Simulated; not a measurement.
How long does r²SCAN take for GeSi2HClF?

GeSi2HClF has 6 atoms, and is taken here as neutral and with spin multiplicity 2. A run at the r²SCAN-D4/def2-SVP level (105 basis functions) finished in 2.7 s, on 2 threads of an Intel Xeon 6975P-C (Granite Rapids). Every run below took under ten seconds.

Neighbour distances: Ge–Cl 2.21 Å, Ge–Si 2.49 Å, Si–Si 2.25 Å, Si–F 1.67 Å. No bond of normal length joins GeSi2ClF and H, which come within 1.96 Å. Single points, run with an electronic-structure code. Settings: unrestricted. Each run used 2 threads of an Intel Xeon 6975P-C (Granite Rapids).

Method     Basis                     Energy (hartree)  Wall time  Notes
r²SCAN-D4  def2-SVP (105 functions)  −3215.80914       2.7 s      no search from other starts
HF         STO-3G (51 functions)     −3176.04193       1.4 s

No ratio is drawn from the two times, since the runs differ in settings.

The r²SCAN-D4/def2-SVP run was launched with:
    dft run input.yaml --threads 2 --pin off --max-ram 4350MiB --events-out events.jsonl --progress --plain --runs-dir runs

Times are wall-clock times, each measured once on a host shared with other jobs, which makes it rough. The program was a development build of December 2026, and later builds may differ in speed. Unless noted, its times include a search for a lower state from other starts. The results hold for the settings shown, and need not be converged.
